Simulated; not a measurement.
# C3H9NbS4: results and run times by method

C3H9NbS4 has 17 atoms, and is taken here with a charge of +1 and with spin multiplicity 2. A run at the PBE0-D4/def2-TZVP level (335 basis functions) took 28 s, on 4 threads of an Arm Neoverse V2.

Neighbour distances: Nb–S 2.16 to 2.35 Å, C–S 1.84 Å, C–H 1.10 Å. Single points, computed with an electronic-structure code. Settings: def2-TZVP (335 functions); unrestricted; no search from other starts; core potential. Each run used 4 threads of an Arm Neoverse V2.

| Method | Energy (hartree) | Wall time | Notes |
| --- | --- | --- | --- |
| PBE-D4 | −1768.67368 | 14 s | started from an earlier run |
| PBE0-D4 | −1768.75382 | 28 s |  |

No ratio is drawn from the two times, since the runs differ in settings.

The PBE0-D4 run was launched with `dft run in.yaml --threads 4 --pin off --events-out ev --progress --plain --max-ram 4787MiB`.

Each time is the wall time of a single run on a host shared with other jobs, which makes it rough. The program was a development build of December 2026, and later builds may differ in speed. The results hold for the settings shown, and need not be converged.
